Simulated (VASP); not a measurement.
# Timings for AgPbSn: PBE and HSE06

The system is a crystal of composition AgPbSn. A run at the HSE06 level (6 atoms, 3×3×1 k mesh) needed 22 min in VASP, with 1 MPI rank on an Intel Xeon Platinum 8259CL (Cascade Lake).

Cell: 6 atoms, space group P6_3mc, edges of 4.823, 4.823 and 7.525 Å, angles of 90°, 90° and 120°, 25.27 Å³ per atom. Single points with forces and stress, run with VASP 6.6.1. Settings: no spin polarisation.

| Method | Basis | k mesh | Gap (eV) | Pressure (GPa) | Largest force (eV/Å) | Wall time | Hardware |
| --- | --- | --- | --- | --- | --- | --- | --- |
| PBE | PAW (Ag, Pb_d, Sn_d), 500 eV | 4×4×3 | none | 2.9 | 0.038 | 82 s | 1 MPI rank, AMD EPYC (Zen 5) |
| HSE06 | PAW (Ag, Pb_d, Sn_d), 400 eV | 3×3×1 | 0.32 | 0.2 | 0.494 | 22 min | 1 MPI rank, Intel Xeon Platinum 8259CL (Cascade Lake) |

No ratio is drawn from the two times, since the runs differ in hardware and settings. The time of HSE06 includes a first step with PBE, which took 32 s.

Each step of the HSE06 run was launched with `mpirun -np 1 vasp_std > vasp.out`.

Times are wall-clock times, each measured once on a shared host, where other jobs can slow it. Gaps are read on the k mesh, which can miss the band edges. The 3×3×1 mesh is coarse, and a denser one would cost more. The results hold for the settings shown, and need not be converged.
